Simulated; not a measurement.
# The cost of calculations on Si3H4Te

Si3H4Te (SMILES [Si]1[SiH2][Te][SiH2]1) has 8 atoms, and is taken here as neutral and with spin multiplicity 1. A run at the r²SCAN-D4/def2-SVP level (100 basis functions) took 1.1 s, on 2 threads of an Intel Xeon 6975P-C (Granite Rapids).

Neighbour distances: Si–Te 2.53 Å, Si–Si 2.36 Å, Si–H 1.47 Å. Single points, computed with an electronic-structure code. Hardware for each run: 2 threads of an Intel Xeon 6975P-C (Granite Rapids).
- r²SCAN-D4 (def2-SVP, 100 functions; no search from other starts; core potential): 1.1 s; energy −1138.62115 hartree, HOMO–LUMO gap 0.79 eV
- HF (STO-3G, 58 functions): 0.32 s; energy −7406.28933 hartree

No ratio is drawn from the two times, since the runs differ in settings.

The r²SCAN-D4/def2-SVP run was launched with `dft run input.yaml --threads 2 --pin off --max-ram 4350MiB --events-out events.jsonl --progress --plain --runs-dir runs`.

Each time is the wall time of a single run on a shared host, where other jobs can slow it. The program was a development build of December 2026, and later builds may differ in speed. Unless noted, its times include a search for a lower state from other starts. Results belong to these settings; their convergence is not shown here.
